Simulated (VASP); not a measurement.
# Ba8HfZr7O24 at 2 levels of theory: results, times and hardware

The system is a periodic cell of composition Ba8HfZr7O24. A run at the HSE06 level (40 atoms, 1×1×1 k mesh) took 3.1 min in VASP, on one NVIDIA H100 GPU and 1 MPI rank on an AMD EPYC 7R13 (Zen 3).

Cell: 40 atoms, space group P1, edges of 8.408 Å, angles of 90°, 14.86 Å³ per atom. Single points with forces and stress, computed with VASP 6.6.1. Settings: a 1×1×1 k mesh; no spin polarisation.
- r²SCAN (plane waves to 660 eV with PAW (Ba_sv, Hf_pv, O, Zr_sv); also fields on a grid): 16 min with 1 MPI rank on an Intel Xeon Platinum 8375C (Ice Lake); gap 3.51 eV, pressure 5.2 GPa, largest force 4.725 eV/Å
- HSE06 (plane waves to 520 eV with PAW (Ba_sv, Hf_pv, O, Zr_sv); PRECFOCK = Fast): 3.1 min on one NVIDIA H100 GPU and 1 MPI rank on an AMD EPYC 7R13 (Zen 3); gap 4.52 eV, pressure 3.6 GPa, largest force 4.616 eV/Å

No cost ratio is given, since the runs differ in hardware and settings. The forces show that the atoms are well away from equilibrium. The times of r²SCAN and HSE06 include a first step with PBE, which took 4.5 min and 39 s.

Each step of the HSE06 run was launched with `mpirun -np 1 vasp_gam > vasp.out`.

Times are wall-clock times, each measured once on a host shared with other jobs, which makes it rough. Other jobs may have used the GPU too. Gaps are read on the k mesh, which can miss the band edges. The 1×1×1 mesh is coarse, and a denser one would cost more. The results hold for the settings shown, and need not be converged.
